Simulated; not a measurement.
# The cost of calculations on CH4BClN2

CH4BClN2 (SMILES N=CNBCl) has 9 atoms, and is taken here as neutral and with spin multiplicity 1. A run at the CCSD(T)/def2-TZVPP level (222 basis functions) took 2.7 min, on 2 threads of an Arm Neoverse V1. Every run below took under five minutes.

Neighbour distances include: B–Cl 1.74 Å, C–N 1.26 to 1.39 Å, B–N 1.41 Å, N–H 1.01 to 1.02 Å. Single points, run with an electronic-structure code. Each run used 2 threads of an Arm Neoverse V1.

| Method | Basis | Energy (hartree) | Correlation energy (hartree) | HOMO–LUMO gap (eV) | Dipole (D) | Wall time | Notes |
| --- | --- | --- | --- | --- | --- | --- | --- |
| LDA | def2-TZVPP (222 functions) | −632.18908 | – | 4.02 | – | 1.8 s |  |
| revPBE-D4 | def2-TZVPP (222 functions) | −635.10005 | – | 4.26 | – | 2.9 s |  |
| B97M-V | def2-TZVPP (222 functions) | −635.08839 | – | 5.03 | – | 15 s |  |
| r²SCAN-D4 | def2-TZVPP (222 functions) | −635.08338 | – | 4.76 | 3.83 | 7.0 s | also forces |
| CAM-B3LYP-D4 | def2-TZVPP (222 functions) | −635.14755 | – | 9.22 | – | 5.0 s |  |
| HSE06-D4 | def2-TZVPP (222 functions) | −634.84025 | – | 5.89 | – | 4.7 s |  |
| PBE0-D4 | def2-TZVPP (222 functions) | −634.85785 | – | 6.68 | – | 4.1 s |  |
| PBE-QIDH | def2-TZVPP (222 functions) | −634.74075 | – | – | – | 8.0 s | 9 frozen orbitals |
| MP2 | def2-QZVPP (418 functions) | −634.36793 | −0.91870 | – | – | 29 s | 9 frozen orbitals |
| RPA@PBE | def2-TZVPP (222 functions) | −634.75349 | −1.37893 | – | – | 7.5 s | 9 frozen orbitals |
| CCSD(T) | def2-TZVPP (222 functions) | −634.35875 | −0.93030 | – | – | 2.7 min | 9 frozen orbitals |

With matching settings and hardware, PBE-QIDH/def2-TZVPP took about 4.5 times as long as LDA/def2-TZVPP, RPA@PBE/def2-TZVPP about 4.2 times and CCSD(T)/def2-TZVPP about 88 times. No ratio to LDA/def2-TZVPP is drawn for r²SCAN-D4/def2-TZVPP or MP2/def2-QZVPP, since the runs differ in settings.

The CCSD(T)/def2-TZVPP run was launched with `dft run in.yaml --threads 2 --pin off --events-out ev --progress --plain --max-ram 4352MiB`.

Each time is the wall time of a single run on a shared host, where other jobs can slow it. The times of the program are those of a development build of December 2026. Unless noted, its times include a search for a lower state from other starts. The results hold for the settings shown, and need not be converged.
